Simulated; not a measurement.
# What HF and r²SCAN cost for CH5ClInSi

CH5ClInSi (SMILES C[SiH]1[Cl]->[InH]1) has 9 atoms, and is taken here as neutral and with spin multiplicity 2. A run at the r²SCAN-D4/def2-SVP level (101 basis functions) finished in 5.4 s, on 2 threads of an Arm Neoverse V2. Every run below took under ten seconds.

Neighbour distances include: In–Cl 2.83 Å, In–Si 2.90 Å, Si–Cl 2.15 Å, Si–C 1.91 Å. Single points, run with an electronic-structure code. Settings: unrestricted. Each run used 2 threads of an Arm Neoverse V2.
- r²SCAN-D4 (def2-SVP, 101 functions; no search from other starts; core potential): 5.4 s; energy −980.65249 hartree
- HF (STO-3G, 55 functions): 1.4 s; energy −6463.33078 hartree

No ratio is drawn from the two times, since the runs differ in settings.

The r²SCAN-D4/def2-SVP run was launched with `dft run input.yaml --threads 2 --pin off --max-ram 4350MiB --events-out events.jsonl --progress --plain --runs-dir runs`.

Each time is the wall time of a single run on a shared host, where other jobs can slow it. The program was a development build of December 2026, and later builds may differ in speed. Unless noted, its times include a search for a lower state from other starts. The results hold for the settings shown, and need not be converged.
